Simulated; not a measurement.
# Si3PH5: results and run times by method

Si3PH5 (SMILES [SiH2]1[SiH]2[SiH2]P12) has 9 atoms, and is taken here as neutral and with spin multiplicity 1. A run at the CCSD(T)/def2-SVP level (97 basis functions) needed 3.3 s, on 2 threads of an Arm Neoverse V1.

Neighbour distances: Si–P 2.25 to 2.48 Å, Si–Si 2.28 Å, Si–H 1.49 Å. Single points, run with an electronic-structure code. Each one ran with 2 threads of an Arm Neoverse V1.

| Method | Basis | Energy (hartree) | Correlation energy (hartree) | HOMO–LUMO gap (eV) | Dipole (D) | Wall time | Notes |
| --- | --- | --- | --- | --- | --- | --- | --- |
| PBE0 | def2-TZVPD (217 functions) | −1212.37007 | – | 5.43 | 1.16 | 9.0 s | also forces |
| MP2 | def2-TZVPP (238 functions) | −1210.96981 | −0.51483 | – | – | 5.7 s | 20 frozen orbitals |
| CCSD(T) | def2-SVP (97 functions) | −1210.51422 | −0.48441 | – | – | 3.3 s | 20 frozen orbitals |

No ratio to PBE0/def2-TZVPD is drawn for MP2/def2-TZVPP or CCSD(T)/def2-SVP, since the runs differ in settings.

The CCSD(T)/def2-SVP run was launched with `dft run input.yaml --threads 2 --pin off --max-ram 4350MiB --events-out events.jsonl --progress --plain --runs-dir runs`.

Times are wall-clock times, each measured once on a shared host, where other jobs can slow it. The times of the program are those of a development build of December 2026. Unless noted, its times include a search for a lower state from other starts. Results belong to these settings; their convergence is not shown here.
